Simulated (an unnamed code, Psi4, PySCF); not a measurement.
# The cost of calculations on GeHOF

GeHOF (SMILES [OH][Ge][F]) has 4 atoms, and is taken here as neutral and with spin multiplicity 1.

Neighbour distances: Ge–F 1.77 Å, Ge–O 1.77 Å, O–H 0.96 Å. Single points, run with Psi4 1.11. Each run used 1 thread of an Intel Xeon Platinum 8259CL (Cascade Lake).

| Method | Basis | Energy (hartree) | Correlation energy (hartree) | HOMO–LUMO gap (eV) | Dipole (D) | Wall time | Notes |
| --- | --- | --- | --- | --- | --- | --- | --- |
| SVWN5 | pcseg-1 (60 functions) | −2248.17656 | – | 4.27 | 0.40 | 6.6 s |  |
| HF | def2-SVP (65 functions) | −2249.90466 | – | 12.12 | 0.64 | 3.3 s |  |
| B3LYP | 6-31G* (62 functions) | −2252.48344 | – | 5.92 | 0.23 | 8.1 s |  |
| PBE0 | def2-SVP (65 functions) | −2251.89611 | – | 6.34 | 0.40 | 11 s |  |
| MP2 | cc-pVDZ-DK (60 functions) | −2272.51298 | −0.47482 | – | – | 12 s | 11 frozen orbitals; DKH2; density fitting for correlation |

On like hardware and at like settings, PBE0/def2-SVP took about 3.4 times as long as HF/def2-SVP. No ratio to HF/def2-SVP is drawn for B3LYP/6-31G* or MP2/cc-pVDZ-DK, since the runs differ in settings.

Neighbour distances at the start: Ge–F 1.73 Å, Ge–O 1.74 Å, O–H 1.05 Å. Geometry optimisations, computed with the unnamed code.

| Method | Basis | Energy (hartree) | Dipole (D) | Hardware | Notes |
| --- | --- | --- | --- | --- | --- |
| r²SCAN | def2-SVP (65 functions) | −2252.24879 | 0.32 | 1 thread, Arm Neoverse V1 |  |
| B3LYP | def2-mTZVP (82 functions) | −2252.86100 | 0.92 | 2 threads, Arm Neoverse N1 | no search from other starts |

Another geometry was used too. Neighbour distances: Ge–F 1.78 Å, Ge–O 1.76 Å, O–H 0.98 Å. Single point, computed with PySCF 2.14.0. Settings: CRENBL (68 functions); core potential; CCSD(T) on 1 thread of an Arm Neoverse V2. Result: energy −134.60341 hartree, correlation energy −0.61359 hartree.

The CCSD(T)/CRENBL run was launched with `OMP_NUM_THREADS=1 python input.py`.

Each time is the wall time of a single run on a host shared with other jobs, which makes it rough. The unnamed code was a development build of December 2026. Results belong to these settings; their convergence is not shown here.
